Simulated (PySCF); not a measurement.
# C5H8O: results and run times by method

C5H8O (SMILES CC1C=CCO1) has 14 atoms, and is taken here as neutral and with spin multiplicity 1. A TDDFT calculation at the PBE0/def2-SVPD level (187 basis functions) finished in 10 s in PySCF, on 1 thread of an AMD EPYC 9R45 (Zen 5).

Neighbour distances: C–O 1.42 to 1.43 Å, C–C 1.32 to 1.53 Å, C–H 1.07 to 1.10 Å. TDDFT calculations with polarisability, run with PySCF 2.14.0 (with in-house routines). Settings: density fitting. Each one ran with 1 thread of an AMD EPYC 9R45 (Zen 5).

| Method | Basis | Lowest singlet excitation (eV) | HOMO–LUMO gap (eV) | Wall time | Notes |
| --- | --- | --- | --- | --- | --- |
| CAM-B3LYP | 3-21G (70 functions) | 6.45 | 9.69 | 2.7 s | 1 singlet and 2 triplets; Tamm–Dancoff |
| PBE0 | def2-SVPD (187 functions) | 5.95 | 7.03 | 10 s | 6 singlets and 2 triplets |

No cost ratio is given, since the runs differ in settings.

Times are wall-clock times, each measured once on a host shared with other jobs, which makes it rough. Results belong to these settings; their convergence is not shown here.
